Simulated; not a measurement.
# Timings for C3H9CuOSi: PBE and PBE0

C3H9CuOSi has 15 atoms, and is taken here as neutral and with spin multiplicity 1. A geometry optimisation at the PBE0-D4/def2-TZVP level (260 basis functions) needed 39 s, on one NVIDIA H100 GPU and 2 threads of an AMD EPYC 7R13 (Zen 3). Every run below took under a minute.

Neighbour distances at the start include: Cu–Si 2.99 Å, Cu–O 1.78 Å, Si–O 1.68 Å, Si–C 1.89 to 1.90 Å. Geometry optimisation, computed with an electronic-structure code. Settings: def2-TZVP (260 functions). PBE0-D4 took 39 s on one NVIDIA H100 GPU and 2 threads of an AMD EPYC 7R13 (Zen 3). Result: energy −2124.55332 hartree, dipole 4.51 D.

A busy host probably lengthened the run of PBE0-D4.

Neighbour distances at the start include: Cu–Si 2.95 Å, Cu–O 1.62 Å, Si–O 1.71 Å, Si–C 1.84 to 1.87 Å. Geometry optimisation, run with an electronic-structure code. Settings: def2-SVP (150 functions). PBE-D4 took 39 s on 2 threads of an AMD EPYC 7R13 (Zen 3). Result: energy −2123.92013 hartree, dipole 3.57 D.

The PBE0-D4/def2-TZVP run was launched with `dft run in.yaml --threads 2 --pin off --events-out ev --progress --plain --max-ram 32768MiB --backend cuda --devices 0, --max-vram 18GiB`.

Times are wall-clock times, each measured once on a shared host, where other jobs can slow it. Other jobs may have used the GPU too. The times of the program are those of a development build of December 2026. Unless noted, its times include a search for a lower state from other starts. The results hold for the settings shown, and need not be converged.
